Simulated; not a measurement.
# How long does CCSD(T) take for CH8O2Si3?

CH8O2Si3 (SMILES O=C[SiH]([SiH3])[SiH2]O) has 14 atoms, and is taken here as neutral and with spin multiplicity 1. A run at the CCSD(T)/def2-SVP level (136 basis functions) needed 13 s, on 2 threads of an Intel Xeon 6975P-C (Granite Rapids). Every run below took under a minute.

Neighbour distances include: Si–Si 2.35 to 2.36 Å, Si–O 1.67 Å, Si–C 1.95 Å, C–O 1.22 Å. Single points, run with an electronic-structure code. Each run used 2 threads of an Intel Xeon 6975P-C (Granite Rapids).
- MP2 (def2-TZVPP, 331 functions; 18 frozen orbitals): 12 s; energy −1060.18195 hartree, correlation energy −1.00028 hartree
- CCSD(T) (def2-SVP, 136 functions; 18 frozen orbitals): 13 s; energy −1059.52816 hartree, correlation energy −0.89191 hartree

No ratio is drawn from the two times, since the runs differ in settings.

Another geometry was used too. Neighbour distances include: Si–Si 2.33 Å, Si–O 1.62 Å, Si–C 1.91 Å, C–O 1.22 Å. Single point, computed with an electronic-structure code. Settings: def2-SVP (136 functions); no search from other starts. r²SCAN-D4 took 3.3 s on 2 threads of an Intel Xeon 6975P-C (Granite Rapids). Result: energy −1061.25125 hartree, HOMO–LUMO gap 3.28 eV.

The CCSD(T)/def2-SVP run was launched with `dft run input.yaml --threads 2 --pin off --max-ram 5220MiB --events-out events.jsonl --progress --plain --runs-dir runs`.

Each time is the wall time of a single run on a host shared with other jobs, which makes it rough. The times of the program are those of a development build of December 2026. Unless noted, its times include a search for a lower state from other starts. Results belong to these settings; their convergence is not shown here.
